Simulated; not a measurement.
# Si2SbF: results and run times by method

Si2SbF (SMILES F[Si]#[Sb]=[Si]) has 4 atoms, and is taken here as neutral and with spin multiplicity 3, which need not be its ground state. A run at the r²SCAN-D4/def2-SVP level (76 basis functions) needed 4.2 s, on 2 threads of an Intel Xeon at 2.7 GHz. Every run below took under a minute.

Neighbour distances: Si–Sb 2.50 to 2.57 Å, Si–F 1.69 Å. Single points, run with an electronic-structure code. Settings: unrestricted. Each run used 2 threads of an Intel Xeon at 2.7 GHz.

| Method | Basis | Energy (hartree) | Wall time | Notes |
| --- | --- | --- | --- | --- |
| r²SCAN-D4 | def2-SVP (76 functions) | −918.74514 | 4.2 s | no search from other starts; core potential |
| HF | STO-3G (50 functions) | −6920.51024 | 11 s |  |

No ratio is drawn from the two times, since the runs differ in settings.

The r²SCAN-D4/def2-SVP run was launched with `dft run input.yaml --threads 2 --pin off --max-ram 4350MiB --events-out events.jsonl --progress --plain --runs-dir runs`.

Each time is the wall time of a single run on a host shared with other jobs, which makes it rough. The times of the program are those of a development build of December 2026. Unless noted, its times include a search for a lower state from other starts. Results belong to these settings; their convergence is not shown here.
